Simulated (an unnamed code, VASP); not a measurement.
How long does r²SCAN take for LiAlH4?

The system is a crystal of composition LiAlH4. A relaxation of cell and atoms at the r²SCAN+rVV10 level (12 atoms, 8×8×8 k mesh) needed 51 s in the unnamed code, on 4 threads of an Arm Neoverse V1.

Starting cell: 12 atoms, space group I4_1/a, edges of 5.916, 5.916 and 4.514 Å, angles of 112.4°, 112.4° and 114.7°, 8.46 Å³ per atom. Relaxation of cell and atoms, computed with the unnamed code. Further output: fields on a grid. Settings: plane waves to 500 eV with PAW; an 8×8×8 k mesh; no spin polarisation. r²SCAN+rVV10 took 51 s on 4 threads of an Arm Neoverse V1. Result: relaxed volume 8.78 Å³/atom, gap 4.48 eV.

The cell is the same as at the start above. Single point with forces and stress, run with VASP 6.6.1. Settings: plane waves to 750 eV with PAW (Al, H, Li_sv); a 6×6×6 k mesh; no spin polarisation; PBEsol. Result: gap 3.60 eV, pressure 0.0 GPa.

The r²SCAN+rVV10 run was launched with:
    dft run input.yaml --threads 4 --pin off --max-ram 4608MiB --backend cpu --events-out ev --progress --plain --runs-dir out

Each time is the wall time of a single run on a shared host, where other jobs can slow it. The times of the unnamed code are those of a development build of December 2026. Gaps are read on the k mesh, which can miss the band edges. Results belong to these settings; their convergence is not shown here.
